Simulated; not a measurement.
Timings for C3H7ClSi2: r²SCAN, CCSD(T) and more

C3H7ClSi2 (SMILES Cl[SiH]1CC=C[SiH2]1) has 13 atoms, and is taken here as neutral and with spin multiplicity 1. A run at the CCSD(T)/def2-SVP level (131 basis functions) needed 14 s, on 4 threads of an Arm Neoverse V1. Every run below took under a minute.

Neighbour distances include: Si–Cl 2.09 Å, Si–Si 2.34 Å, Si–C 1.88 to 1.91 Å, C–C 1.35 to 1.51 Å. Single points, computed with an electronic-structure code. Each run used 4 threads of an Arm Neoverse V1.

Method   Basis                       Energy (hartree)  Correlation energy (hartree)  HOMO–LUMO gap (eV)  Dipole (D)  Wall time  Notes
PBE0     def2-SVPD (191 functions)   −1156.81994       –                             6.87                2.18        5.7 s      also forces
MP2      def2-TZVPP (317 functions)  −1156.07309       −0.91271                      –                   –           8.7 s      18 frozen orbitals
CCSD(T)  def2-SVP (131 functions)    −1155.48726       −0.81914                      –                   –           14 s       18 frozen orbitals

No ratio to PBE0/def2-SVPD is drawn for MP2/def2-TZVPP or CCSD(T)/def2-SVP, since the runs differ in settings.

Another geometry was used too. Neighbour distances include: Si–Cl 2.04 Å, Si–Si 2.31 Å, Si–C 1.88 to 1.92 Å, C–C 1.33 to 1.50 Å. Single point, run with an electronic-structure code. Settings: def2-SVP (131 functions); no search from other starts. r²SCAN-D4 took 2.2 s on 4 threads of an Arm Neoverse V1. Result: energy −1157.18365 hartree.

The CCSD(T)/def2-SVP run was launched with:
    dft run input.yaml --threads 4 --pin off --max-ram 7830MiB --events-out events.jsonl --progress --plain --runs-dir runs

Each time is the wall time of a single run on a shared host, where other jobs can slow it. The times of the program are those of a development build of December 2026. Unless noted, its times include a search for a lower state from other starts. The results hold for the settings shown, and need not be converged.
